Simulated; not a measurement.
# How long does CCSD(T) take for C3H4BClN2?

C3H4BClN2 (SMILES Bn1cc(Cl)cn1) has 11 atoms, and is taken here as neutral and with spin multiplicity 1. A run at the CCSD(T)/def2-SVP level (122 basis functions) finished in 22 s, on 2 threads of an Intel Xeon Platinum 8259CL (Cascade Lake). Every run below took under a minute.

Neighbour distances include: C–Cl 1.72 Å, N–N 1.38 Å, C–N 1.32 to 1.39 Å, C–C 1.38 to 1.44 Å. Single points, computed with an electronic-structure code. Hardware for each run: 2 threads of an Intel Xeon Platinum 8259CL (Cascade Lake).
- MP2 (def2-TZVPP, 284 functions; 11 frozen orbitals): 15 s; energy −710.25706 hartree, correlation energy −1.15965 hartree
- CCSD(T) (def2-SVP, 122 functions; 11 frozen orbitals): 22 s; energy −709.67006 hartree, correlation energy −1.01235 hartree

No ratio is drawn from the two times, since the runs differ in settings.

Another geometry was used too. Neighbour distances include: C–Cl 1.71 Å, N–N 1.35 Å, C–N 1.30 to 1.37 Å, C–C 1.37 to 1.42 Å. Single point, run with an electronic-structure code. Settings: def2-SVP (122 functions); no search from other starts. r²SCAN-D4 took 3.9 s on 2 threads of an Intel Xeon Platinum 8259CL (Cascade Lake). Result: energy −710.76008 hartree, HOMO–LUMO gap 4.05 eV.

The CCSD(T)/def2-SVP run was launched with `dft run input.yaml --threads 2 --pin off --max-ram 5220MiB --events-out events.jsonl --progress --plain --runs-dir runs`.

Times are wall-clock times, each measured once on a host shared with other jobs, which makes it rough. The times of the program are those of a development build of December 2026. Unless noted, its times include a search for a lower state from other starts. Results belong to these settings; their convergence is not shown here.
